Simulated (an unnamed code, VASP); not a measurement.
# Ga4SbAs3 at 3 levels of theory: results, times and hardware

The system is a crystal of composition Ga4SbAs3. A run at the HSE06 level (8 atoms, 2×4×2 k mesh) needed 4.2 min in the unnamed code, on 4 threads of an Arm Neoverse V1.

Cell: 8 atoms, space group Pm, edges of 6.723, 4.080 and 7.061 Å, angles of 90°, 24.21 Å³ per atom. Single points with forces, stress, bands on a path and fields on a grid, computed with the unnamed code. Settings: no spin polarisation. Each run used 4 threads of an Arm Neoverse V1.
- PBE (plane waves to 420 eV with PAW; 4×6×4 mesh): 42 s; no gap, pressure 2.5 GPa, largest force 0.061 eV/Å
- r²SCAN (plane waves to 500 eV with PAW; 4×6×4 mesh): 46 s; gap 0.15 eV, pressure 0.0 GPa, largest force 0.002 eV/Å
- HSE06 (plane waves to 420 eV with PAW; 2×4×2 mesh): 4.2 min; gap 0.53 eV, pressure 0.3 GPa, largest force 0.058 eV/Å

No ratio to PBE is drawn for r²SCAN or HSE06, since the runs differ in settings.

Starting cell: 8 atoms, space group Pm, edges of 6.811, 4.136 and 7.163 Å, angles of 90°, 25.23 Å³ per atom. Relaxation of cell and atoms, computed with VASP 6.6.1. Settings: plane waves to 600 eV with PAW (As, Ga_d, Sb); a 4×6×4 k mesh; no spin polarisation; r²SCAN with 1 MPI rank on an AMD EPYC (Zen 5). Result: relaxed volume 24.22 Å³/atom, gap 0.13 eV.

The HSE06 run was launched with `dft run input.yaml --threads 4 --pin off --max-ram 6451MiB --backend cpu --events-out ev --progress --plain --runs-dir out`.

Times are wall-clock times, each measured once on a shared host, where other jobs can slow it. The times of the unnamed code are those of a development build of December 2026. Gaps are read on the k mesh, which can miss the band edges. The results hold for the settings shown, and need not be converged.
